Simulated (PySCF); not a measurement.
# Timings for DyH18O9: revPBE, ωB97X and more

DyH18O9 has 28 atoms, and is taken here with a charge of +3 and with spin multiplicity 1. A run at the ωB97X level (249 basis functions) finished in 2.8 min in PySCF, on 4 threads of an Arm Neoverse V2, building on an earlier run. Every run below took under five minutes.

Neighbour distances: Dy–O 2.45 to 2.52 Å, O–H 0.97 Å. Single points with forces, computed with PySCF 2.14.0. Settings: Dy lcecp-1-SVP with ECP55, O def2-SVP, H def2-SVP (249 functions); density fitting; 9 f electrons in the core, outside the multiplicity; started from an earlier run. Hardware for each run: 4 threads of an Arm Neoverse V2.

| Method | Energy (hartree) | HOMO–LUMO gap (eV) | Wall time |
| --- | --- | --- | --- |
| revPBE | −723.52008 | 6.53 | 51 s |
| TPSS | −723.76296 | 6.86 | 1.9 min |
| r²SCAN | −723.41206 | 7.52 | 98 s |
| ωB97X | −723.59445 | 13.93 | 2.8 min |

No ratio to revPBE is drawn for TPSS, r²SCAN or ωB97X, because of a start from an earlier run.

The ωB97X run was launched with `OMP_NUM_THREADS=4 python run.py`.

Each time is the wall time of a single run on a shared host, where other jobs can slow it. Results belong to these settings; their convergence is not shown here.
